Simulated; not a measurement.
How long does CCSD(T) take for CH4AlClO?

CH4AlClO has 8 atoms, and is taken here as neutral and with spin multiplicity 1. A run at the CCSD(T)/def2-TZVPP level (202 basis functions) needed 48 s, on 4 threads of an Arm Neoverse V1. Every run below took under a minute.

Neighbour distances include: Al–Cl 2.07 Å, Al–O 1.62 Å, Al–C 2.16 Å, Al–H 1.70 Å. The geometry comes from a search for a transition state. Single points, run with an electronic-structure code. Each one ran with 4 threads of an Arm Neoverse V1.

Method     Basis                       Energy (hartree)  Correlation energy (hartree)  HOMO–LUMO gap (eV)  Wall time  Notes
BLYP-D4    def2-TZVPP (202 functions)  −818.45766        –                             –                   1.6 s
PBE-D4     def2-TZVPP (202 functions)  −818.02452        –                             –                   1.6 s
B97M-V     def2-TZVPP (202 functions)  −818.27362        –                             –                   7.5 s
r²SCAN-D4  def2-TZVPP (202 functions)  −818.36302        –                             –                   3.3 s
HF         STO-3G (32 functions)       −807.08999        –                             –                   0.10 s
B3LYP-D4   def2-TZVPP (202 functions)  −818.52426        –                             –                   2.3 s
PBE0-D4    def2-TZVPP (202 functions)  −818.08086        –                             5.90                3.1 s
ωB97M-V    def2-TZVPP (202 functions)  −818.38616        –                             –                   7.0 s
PBE-QIDH   def2-TZVPP (202 functions)  −817.88946        –                             –                   4.1 s      12 frozen orbitals
MP2        def2-QZVPP (374 functions)  −817.35727        −0.77545                      –                   17 s       12 frozen orbitals
RPA@PBE    def2-TZVPP (202 functions)  −817.65702        −1.15382                      –                   4.4 s      12 frozen orbitals
CCSD(T)    def2-TZVPP (202 functions)  −817.33178        −0.77561                      –                   48 s       12 frozen orbitals

On like hardware and at like settings, PBE-QIDH/def2-TZVPP took about 2.5 times as long as PBE-D4/def2-TZVPP, RPA@PBE/def2-TZVPP about 2.7 times and CCSD(T)/def2-TZVPP about 30 times. No ratio to PBE-D4/def2-TZVPP is drawn for MP2/def2-QZVPP, since the runs differ in settings.

The CCSD(T)/def2-TZVPP run was launched with:
    dft run in.yaml --threads 4 --pin off --events-out ev --progress --plain --max-ram 9574MiB

Times are wall-clock times, each measured once on a host shared with other jobs, which makes it rough. The program was a development build of December 2026, and later builds may differ in speed. Unless noted, its times include a search for a lower state from other starts. Results belong to these settings; their convergence is not shown here.
